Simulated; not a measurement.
# What PBE and HSE06 cost for La36HO54

The system is a supercell of composition La36HO54 with a charge of −1 per cell. A run at the HSE06 level (91 atoms, 1×1×1 k mesh) needed 55 s, on one NVIDIA H100 GPU and 4 threads of an AMD EPYC 7R13 (Zen 3). Every run below took under a minute.

Cell: 91 atoms, edges of 11.822, 11.822 and 12.376 Å, angles of 90°, 90° and 120°, 16.46 Å³ per atom. Single points with forces, run with an electronic-structure code. Settings: no spin polarisation. Hardware for each run: one NVIDIA H100 GPU and 4 threads of an AMD EPYC 7R13 (Zen 3).

| Method | Basis | k mesh | Gap (eV) | Largest force (eV/Å) | Wall time |
| --- | --- | --- | --- | --- | --- |
| PBE | PAW (an earlier set), 420 eV | 1×1×1 shifted | 3.21 | 0.050 | 9.8 s |
| r²SCAN | PAW (an earlier set), 500 eV | 1×1×1 | 3.53 | 0.037 | 12 s |
| HSE06 | PAW (an earlier set), 420 eV | 1×1×1 | 4.38 | 0.183 | 55 s |

No ratio to PBE is drawn for r²SCAN or HSE06, since the runs differ in settings. A busy host probably lengthened the runs of PBE, r²SCAN and HSE06.

Each time is the wall time of a single run on a host shared with other jobs, which makes it rough. Other jobs may have used the GPU too. The program was a development build of December 2026, and later builds may differ in speed. Gaps lie between the cell's highest filled and lowest empty level on the k mesh. Results belong to these settings; their convergence is not shown here.
